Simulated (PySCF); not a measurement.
# How long does B3LYP take for PbH2S2?

PbH2S2 has 5 atoms, and is taken here as neutral and with spin multiplicity 1. A run at the B3LYP level (72 basis functions) needed 2.0 s in PySCF, on 2 threads of an Arm Neoverse V1, building on an earlier run. Every run below took under ten seconds.

Neighbour distances: Pb–S 2.55 Å, S–H 1.35 Å. Single points with forces, run with PySCF 2.14.0. Settings: Pb def2-SVP with ECP60, S def2-SVP, H def2-SVP (72 functions); density fitting; started from an earlier run. Each run used 2 threads of an Arm Neoverse V1.

| Method | Energy (hartree) | HOMO–LUMO gap (eV) | Dipole (D) | Wall time |
| --- | --- | --- | --- | --- |
| B3LYP | −990.38111 | 3.97 | 4.00 | 2.0 s |
| TPSSh | −990.25841 | 3.54 | 4.26 | 2.8 s |

No ratio is drawn from the two times, because of a start from an earlier run.

The B3LYP run was launched with `OMP_NUM_THREADS=2 python run.py`.

Each time is the wall time of a single run on a shared host, where other jobs can slow it. The results hold for the settings shown, and need not be converged.
